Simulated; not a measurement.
# What HF and r²SCAN cost for CH7BSn

CH7BSn has 10 atoms, and is taken here as neutral and with spin multiplicity 1. A run at the r²SCAN-D4/def2-SVP level (89 basis functions) needed 3.9 s, on 2 threads of an AMD EPYC (Zen 3). Every run below took under ten seconds.

Neighbour distances: B–C 1.58 Å, Sn–H 1.85 Å, C–H 1.09 Å, B–H 1.18 Å. No bond of normal length joins CH5B and SnH2, which come within 2.84 Å. Single points, computed with an electronic-structure code. Each run used 2 threads of an AMD EPYC (Zen 3).
- r²SCAN-D4 (def2-SVP, 89 functions; no search from other starts; core potential): 3.9 s; energy −281.36749 hartree
- HF (STO-3G, 44 functions): 2.1 s; energy −6029.05348 hartree

No ratio is drawn from the two times, since the runs differ in settings.

The r²SCAN-D4/def2-SVP run was launched with `dft run input.yaml --threads 2 --pin off --max-ram 4350MiB --events-out events.jsonl --progress --plain --runs-dir runs`.

Times are wall-clock times, each measured once on a host shared with other jobs, which makes it rough. The times of the program are those of a development build of December 2026. Unless noted, its times include a search for a lower state from other starts. The results hold for the settings shown, and need not be converged.
